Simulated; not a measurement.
The cost of calculations on AlGeSi

AlGeSi has 3 atoms, and is taken here with a charge of +1 and with spin multiplicity 1. A run at the CCSD(T)/cc-pVDZ level (63 basis functions) needed 8.5 s, on 1 thread of an Arm Neoverse V2.

Neighbour distances: Ge–Si 2.25 Å, Al–Ge 2.74 Å, Al–Si 2.33 Å. Single points, run with an electronic-structure code. Settings: cc-pVDZ (63 functions). Each one ran with 1 thread of an Arm Neoverse V2.

Method          Energy (hartree)  Correlation energy (hartree)  Wall time  Notes
PBE             −2607.96371       –                             27 s       unrestricted
HF              −2605.86592       –                             20 s       unrestricted
MRCISD+Q(8,8)   −2606.09615       –                             15 s       frozen core
SC-NEVPT2(8,8)  −2606.06018       –                             14 s       frozen core
CCSD(T)         −2606.09498       −0.25817                      8.5 s      24 frozen orbitals
BCCD(T)         −2606.09384       −0.25702                      8.5 s      24 frozen orbitals

At the same numerical settings on the same kind of machine, CCSD(T) took about 0.57 times as long as MRCISD+Q(8,8). A ratio under one can come from fewer iterations or a quieter host. ⟨S²⟩ of the unrestricted determinant reaches 1.47, against 0.00 for a pure spin state. The T1 diagnostic reaches 0.098, so coupled cluster is less dependable here than usual.

The CCSD(T) run was launched with:
    dft run in.yaml --threads 1 --pin off --events-out ev --progress --plain --max-ram 2393MiB

Times are wall-clock times, each measured once on a shared host, where other jobs can slow it. The times of the program are those of a development build of December 2026. Unless noted, its times include a search for a lower state from other starts. The results hold for the settings shown, and need not be converged.
